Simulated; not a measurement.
# ZnBNH2ClF at 11 levels of theory: results, times and hardware

ZnBNH2ClF (SMILES [NH2][Zn][B](F)Cl) has 7 atoms, and is taken here as neutral and with spin multiplicity 1. A run at the CCSD(T)/def2-TZVPP level (227 basis functions) needed 2.6 min, on 4 threads of an Arm Neoverse V1. Every run below took under five minutes.

Neighbour distances include: Zn–N 1.81 Å, Zn–B 2.05 Å, B–Cl 1.77 Å, B–F 1.32 Å. Single points, run with an electronic-structure code. Hardware for each run: 4 threads of an Arm Neoverse V1.

| Method | Basis | Energy (hartree) | Correlation energy (hartree) | HOMO–LUMO gap (eV) | Dipole (D) | Wall time | Notes |
| --- | --- | --- | --- | --- | --- | --- | --- |
| LDA | def2-TZVPP (227 functions) | −2414.70326 | – | 3.02 | – | 1.2 s |  |
| BLYP-D4 | def2-TZVPP (227 functions) | −2420.49951 | – | 3.10 | – | 2.0 s |  |
| B97M-V | def2-TZVPP (227 functions) | −2419.92584 | – | 3.53 | – | 8.5 s |  |
| r²SCAN-D4 | def2-TZVPP (227 functions) | −2420.30822 | – | 3.53 | 1.57 | 5.5 s | also forces |
| HSE06-D4 | def2-TZVPP (227 functions) | −2419.82867 | – | 4.42 | – | 3.7 s |  |
| PBE0-D4 | def2-TZVPP (227 functions) | −2419.84665 | – | 5.21 | – | 3.5 s |  |
| ωB97X-V | def2-TZVPP (227 functions) | −2420.14143 | – | 9.75 | – | 8.0 s |  |
| PBE-QIDH | def2-TZVPP (227 functions) | −2419.48864 | – | – | – | 5.5 s | 17 frozen orbitals |
| MP2 | def2-QZVPP (401 functions) | −2418.64610 | −1.36075 | – | – | 17 s | 17 frozen orbitals |
| RPA@PBE | def2-TZVPP (227 functions) | −2418.94869 | −1.81253 | – | – | 5.0 s | 17 frozen orbitals |
| CCSD(T) | def2-TZVPP (227 functions) | −2418.50229 | −1.27975 | – | – | 2.6 min | 17 frozen orbitals |

On like hardware and at like settings, PBE-QIDH/def2-TZVPP took about 4.4 times as long as LDA/def2-TZVPP, RPA@PBE/def2-TZVPP about 4.0 times and CCSD(T)/def2-TZVPP about 130 times. No ratio to LDA/def2-TZVPP is drawn for r²SCAN-D4/def2-TZVPP or MP2/def2-QZVPP, since the runs differ in settings.

The CCSD(T)/def2-TZVPP run was launched with `dft run in.yaml --threads 4 --pin off --events-out ev --progress --plain --max-ram 10444MiB`.

Times are wall-clock times, each measured once on a shared host, where other jobs can slow it. The times of the program are those of a development build of December 2026. Unless noted, its times include a search for a lower state from other starts. Results belong to these settings; their convergence is not shown here.
